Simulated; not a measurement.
# The cost of calculations on C7H7Br

C7H7Br (SMILES C=CC1C=CC(Br)=C1) has 15 atoms, and is taken here as neutral and with spin multiplicity 1. A run at the r²SCAN-D4/def2-SVP level (165 basis functions) took 8.4 s, on 2 threads of an Intel Xeon at 2.5 GHz (Skylake/Cascade Lake).

Neighbour distances: C–Br 1.89 Å, C–C 1.32 to 1.51 Å, C–H 1.07 to 1.10 Å. Single points, computed with an electronic-structure code. Hardware for each run: 2 threads of an Intel Xeon at 2.5 GHz (Skylake/Cascade Lake).

| Method | Basis | Energy (hartree) | HOMO–LUMO gap (eV) | Wall time | Notes |
| --- | --- | --- | --- | --- | --- |
| r²SCAN-D4 | def2-SVP (165 functions) | −2844.36632 | 3.94 | 8.4 s | no search from other starts |
| HF | STO-3G (60 functions) | −2810.48315 | – | 1.7 s |  |

No ratio is drawn from the two times, since the runs differ in settings.

The r²SCAN-D4/def2-SVP run was launched with `dft run input.yaml --threads 2 --pin off --max-ram 5220MiB --events-out events.jsonl --progress --plain --runs-dir runs`.

Each time is the wall time of a single run on a host shared with other jobs, which makes it rough. The program was a development build of December 2026, and later builds may differ in speed. Unless noted, its times include a search for a lower state from other starts. The results hold for the settings shown, and need not be converged.
